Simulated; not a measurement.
# CH7BrSi2 at 8 levels of theory: results, times and hardware

CH7BrSi2 (SMILES C[SiH2][SiH2]Br) has 11 atoms, and is taken here as neutral and with spin multiplicity 1. A run at the CCSD(T)/def2-TZVPP level (261 basis functions) took 3.7 min, on 4 threads of an Arm Neoverse V1.

Neighbour distances include: Si–Br 2.24 Å, Si–Si 2.34 Å, Si–C 1.87 Å, Si–H 1.49 Å. Single points, computed with an electronic-structure code. Hardware for each run: 4 threads of an Arm Neoverse V1.

| Method | Basis | Energy (hartree) | Correlation energy (hartree) | HOMO–LUMO gap (eV) | Dipole (D) | Wall time | Notes |
| --- | --- | --- | --- | --- | --- | --- | --- |
| PBE-D4 | def2-TZVPP (261 functions) | −3194.79774 | – | 5.13 | 1.59 | 3.1 s | also forces |
| r²SCAN-D4 | def2-TZVPP (261 functions) | −3195.45135 | – | 5.69 | 1.66 | 6.0 s | also forces |
| B3LYP-D4 | def2-TZVPP (261 functions) | −3195.63700 | – | 6.74 | 1.67 | 6.5 s | also forces |
| PBE0-D4 | def2-TZVPP (261 functions) | −3194.95796 | – | 7.13 | – | 4.3 s |  |
| ωB97X-V | def2-TZVPP (261 functions) | −3195.20786 | – | 11.44 | – | 11 s |  |
| B2PLYP | def2-TZVPP (261 functions) | −3194.87316 | – | – | – | 7.0 s | 20 frozen orbitals |
| MP2 | def2-QZVPP (496 functions) | −3193.44109 | −1.05334 | – | – | 29 s | 20 frozen orbitals |
| CCSD(T) | def2-TZVPP (261 functions) | −3193.10651 | −0.78797 | – | – | 3.7 min | 20 frozen orbitals |

With matching settings and hardware, r²SCAN-D4/def2-TZVPP took about 2.0 times as long as PBE-D4/def2-TZVPP, and B3LYP-D4/def2-TZVPP about 2.1 times. No ratio to PBE-D4/def2-TZVPP is drawn for the other higher levels, since the runs differ in settings.

The CCSD(T)/def2-TZVPP run was launched with `dft run in.yaml --threads 4 --pin off --events-out ev --progress --plain --max-ram 10444MiB`.

Each time is the wall time of a single run on a host shared with other jobs, which makes it rough. The program was a development build of December 2026, and later builds may differ in speed. Unless noted, its times include a search for a lower state from other starts. The results hold for the settings shown, and need not be converged.
